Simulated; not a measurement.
# CH8AlClSi2 at 8 levels of theory: results, times and hardware

CH8AlClSi2 (SMILES C[Si]([AlH2])([SiH3])Cl) has 13 atoms, and is taken here as neutral and with spin multiplicity 1. A run at the CCSD(T)/def2-TZVPP level (311 basis functions) took 15 min, on 4 threads of an Arm Neoverse V1.

Neighbour distances include: Si–Cl 2.11 Å, Si–Si 2.34 Å, Al–Si 2.45 Å, Si–C 1.87 Å. Single points, computed with an electronic-structure code. Each one ran with 4 threads of an Arm Neoverse V1.

| Method | Basis | Energy (hartree) | Correlation energy (hartree) | HOMO–LUMO gap (eV) | Dipole (D) | Wall time | Notes |
| --- | --- | --- | --- | --- | --- | --- | --- |
| PBE-D4 | def2-TZVPP (311 functions) | −1323.94604 | – | 3.13 | 1.86 | 4.1 s | also forces |
| r²SCAN-D4 | def2-TZVPP (311 functions) | −1324.49254 | – | 3.59 | 1.95 | 8.0 s | also forces |
| PBE0-D4 | def2-TZVPP (311 functions) | −1324.07621 | – | 4.93 | – | 6.0 s |  |
| ωB97M-V | def2-TZVPP (311 functions) | −1324.50353 | – | 8.50 | 1.99 | 21 s | also forces |
| ωB97X-V | def2-TZVPP (311 functions) | −1324.41986 | – | 9.02 | – | 15 s |  |
| B2PLYP | def2-TZVPP (311 functions) | −1324.09156 | – | – | – | 9.5 s | 21 frozen orbitals |
| MP2 | def2-QZVPP (577 functions) | −1322.69851 | −0.75032 | – | – | 36 s | 21 frozen orbitals |
| CCSD(T) | def2-TZVPP (311 functions) | −1322.71381 | −0.80492 | – | – | 15 min | 21 frozen orbitals |

With matching settings and hardware, r²SCAN-D4/def2-TZVPP took about 1.9 times as long as PBE-D4/def2-TZVPP, and ωB97M-V/def2-TZVPP about 5.0 times. No ratio to PBE-D4/def2-TZVPP is drawn for the other higher levels, since the runs differ in settings.

The CCSD(T)/def2-TZVPP run was launched with `dft run in.yaml --threads 4 --pin off --events-out ev --progress --plain --max-ram 10444MiB`.

Times are wall-clock times, each measured once on a host shared with other jobs, which makes it rough. The program was a development build of December 2026, and later builds may differ in speed. Unless noted, its times include a search for a lower state from other starts. The results hold for the settings shown, and need not be converged.
